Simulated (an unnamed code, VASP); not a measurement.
# The cost of calculations on MgTeO4

The system is a crystal of composition MgTeO4. A run at the r²SCAN level (6 atoms, 6×6×10 k mesh) took 40 s in the unnamed code, on 1 thread of an Arm Neoverse N1.

Cell: 6 atoms, space group Cmmm, edges of 4.744, 4.744 and 3.111 Å, angles of 90°, 90° and 95.1°, 11.63 Å³ per atom. Single points with forces and stress, computed with the unnamed code. Settings: a 6×6×10 k mesh; no spin polarisation. Hardware for each run: 1 thread of an Arm Neoverse N1.

| Method | Basis | Gap (eV) | Pressure (GPa) | Largest force (eV/Å) | Wall time | Notes |
| --- | --- | --- | --- | --- | --- | --- |
| PBE | PAW, 420 eV | 0.73 | 0.0 | 0.000 | 2.1 min | also bands on a path, DOS, Bader charges, populations and fields on a grid |
| r²SCAN | PAW, 500 eV | 1.27 | −7.2 | 0.492 | 40 s |  |

No ratio is drawn from the two times, since the runs differ in settings.

Starting cell: 6 atoms, space group Cmmm, edges of 4.678, 4.678 and 3.085 Å, angles of 90°, 90° and 94.5°, 11.22 Å³ per atom. Relaxation of cell and atoms, run with VASP 6.6.1. Settings: plane waves to 660 eV with PAW (Mg, O, Te); a 6×6×8 k mesh; no spin polarisation; r²SCAN+rVV10. Result: relaxed volume 10.92 Å³/atom, gap 1.62 eV.

r²SCAN+rVV10 includes a first relaxation with PBE.

The r²SCAN run was launched with `dft run input.yaml --threads 1 --pin off --max-ram 2560MiB --backend cpu --events-out ev --progress --plain --runs-dir out`.

Each time is the wall time of a single run on a shared host, where other jobs can slow it. The times of the unnamed code are those of a development build of December 2026. Gaps are read on the k mesh, which can miss the band edges. Results belong to these settings; their convergence is not shown here.
